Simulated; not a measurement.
# MgGeHO: results and run times by method

MgGeHO has 4 atoms, and is taken here as neutral and with spin multiplicity 2. A run at the CCSD(T)/def2-TZVPP level (125 basis functions) needed 78 s, on 2 threads of an Arm Neoverse V1.

Neighbour distances include: Mg–Ge 2.79 Å, Ge–O 1.73 Å, Mg–O 1.91 Å, Ge–H 1.76 Å. Single points, run with an electronic-structure code. Settings: def2-TZVPP (125 functions); unrestricted. Each one ran with 2 threads of an Arm Neoverse V1.

| Method | Energy (hartree) | Correlation energy (hartree) | Wall time | Notes |
| --- | --- | --- | --- | --- |
| PBE-D4 | −2352.44563 | – | 3.0 s |  |
| r²SCAN-D4 | −2352.88547 | – | 8.0 s |  |
| B3LYP-D4 | −2353.02953 | – | 3.5 s |  |
| PBE0-D4 | −2352.50755 | – | 3.4 s |  |
| ωB97M-V | −2352.80496 | – | 13 s |  |
| CCSD(T) | −2351.16701 | −0.69090 | 78 s | 11 frozen orbitals |

No ratio to PBE-D4 is drawn for the higher levels, because of different settings or searches for a lower state.

The CCSD(T) run was launched with `dft run in.yaml --threads 2 --pin off --events-out ev --progress --plain --max-ram 4352MiB`.

Times are wall-clock times, each measured once on a shared host, where other jobs can slow it. The program was a development build of December 2026, and later builds may differ in speed. Unless noted, its times include a search for a lower state from other starts. The results hold for the settings shown, and need not be converged.
